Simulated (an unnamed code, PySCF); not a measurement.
# Timings for C2H6O2Si: PBE, CCSD(T) and more

C2H6O2Si (SMILES O=COC[SiH3]) has 11 atoms, and is taken here as neutral and with spin multiplicity 1. A run at the CCSD(T)/def2-TZVPP level (250 basis functions) took 42 s in the unnamed code, on 4 threads of an AMD EPYC 9R45 (Zen 5).

Neighbour distances: Si–C 1.90 Å, C–O 1.20 to 1.44 Å, Si–H 1.48 to 1.49 Å, C–H 1.09 to 1.10 Å. Single points, run with the unnamed code. Hardware for each run: 4 threads of an AMD EPYC 9R45 (Zen 5).

| Method | Basis | Energy (hartree) | Correlation energy (hartree) | HOMO–LUMO gap (eV) | Dipole (D) | Wall time | Notes |
| --- | --- | --- | --- | --- | --- | --- | --- |
| PBE-D4 | def2-TZVPP (250 functions) | −519.44986 | – | 5.57 | 1.77 | 1.0 s | also forces |
| r²SCAN-D4 | def2-TZVPP (250 functions) | −519.70991 | – | 6.18 | 1.82 | 1.5 s | also forces |
| PBE0-D4 | def2-TZVPP (250 functions) | −519.48191 | – | 8.39 | – | 1.0 s |  |
| ωB97M-V | def2-TZVPP (250 functions) | −519.74915 | – | 12.74 | 1.79 | 3.4 s | also forces |
| ωB97X-V | def2-TZVPP (250 functions) | −519.73746 | – | 13.15 | – | 2.5 s |  |
| B2PLYP | def2-TZVPP (250 functions) | −519.56678 | – | – | – | 1.9 s | 9 frozen orbitals |
| MP2 | def2-QZVPP (478 functions) | −518.99256 | −0.98711 | – | – | 7.5 s | 9 frozen orbitals |
| CCSD(T) | def2-TZVPP (250 functions) | −518.97988 | −0.99396 | – | – | 42 s | 9 frozen orbitals |

At the same numerical settings on the same kind of machine, r²SCAN-D4/def2-TZVPP took about 1.5 times as long as PBE-D4/def2-TZVPP, and ωB97M-V/def2-TZVPP about 3.4 times. No ratio to PBE-D4/def2-TZVPP is drawn for the other higher levels, since the runs differ in settings.

Another geometry was used too. Neighbour distances: Si–C 1.92 Å, C–O 1.20 to 1.43 Å, Si–H 1.49 to 1.51 Å, C–H 1.10 to 1.11 Å. NMR calculations, computed with PySCF 2.14.0 (with in-house routines). Settings: pcSseg-2 (271 functions); density fitting. Hardware for each run: 1 thread of an Arm Neoverse V2.

| Method | Mean C shielding (ppm) | Mean H shielding (ppm) | HOMO–LUMO gap (eV) |
| --- | --- | --- | --- |
| PBE | 67.9 | 26.36 | 5.41 |
| PBE0 | 71.6 | 26.55 | 8.05 |

The CCSD(T)/def2-TZVPP run was launched with `dft run in.yaml --threads 4 --pin off --events-out ev --progress --plain --max-ram 10444MiB`.

Times are wall-clock times, each measured once on a host shared with other jobs, which makes it rough. The unnamed code was a development build of December 2026, and later builds may differ in speed. Unless noted, its times include a search for a lower state from other starts. Results belong to these settings; their convergence is not shown here.
